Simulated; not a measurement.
# RePt5: results and run times by method

RePt5 has 6 atoms, and is taken here with a charge of +1 and with spin multiplicity 1. A run at the RPA@PBE/def2-TZVP level (240 basis functions) finished in 73 s, on 4 threads of an Arm Neoverse V2, building on an earlier run. Every run below took under five minutes.

Neighbour distances: Pt–Pt 2.51 to 3.29 Å, Re–Pt 2.25 to 2.28 Å. Single points, run with an electronic-structure code. Settings: def2-TZVP (240 functions); no search from other starts; core potential; started from an earlier run. Each run used 4 threads of an Arm Neoverse V2.

| Method | Energy (hartree) | Correlation energy (hartree) | HOMO–LUMO gap (eV) | Wall time | Notes |
| --- | --- | --- | --- | --- | --- |
| PBE-D4 | −675.12231 | – | 0.03 | 9.5 s | also forces |
| revPBE-D4 | −675.36406 | – | 0.03 | 8.5 s |  |
| r²SCAN-D4 | −675.08755 | – | 0.11 | 18 s |  |
| PBE0-D4 | −674.67858 | – | 1.42 | 22 s |  |
| r²SCAN0-D4 | −674.60653 | – | 1.47 | 62 s |  |
| PBE-QIDH | −673.64137 | – | – | 32 s | no frozen orbitals |
| MP2 | −671.99407 | −2.86483 | – | 85 s | no frozen orbitals |
| RPA@PBE | −672.55978 | −3.75621 | – | 73 s | no frozen orbitals |

No ratio to PBE-D4 is drawn for the higher levels, since the runs differ in settings.

The RPA@PBE run was launched with `dft run in.yaml --threads 4 --pin off --events-out ev --progress --plain --max-ram 4787MiB`.

Each time is the wall time of a single run on a host shared with other jobs, which makes it rough. The program was a development build of December 2026, and later builds may differ in speed. Results belong to these settings; their convergence is not shown here.
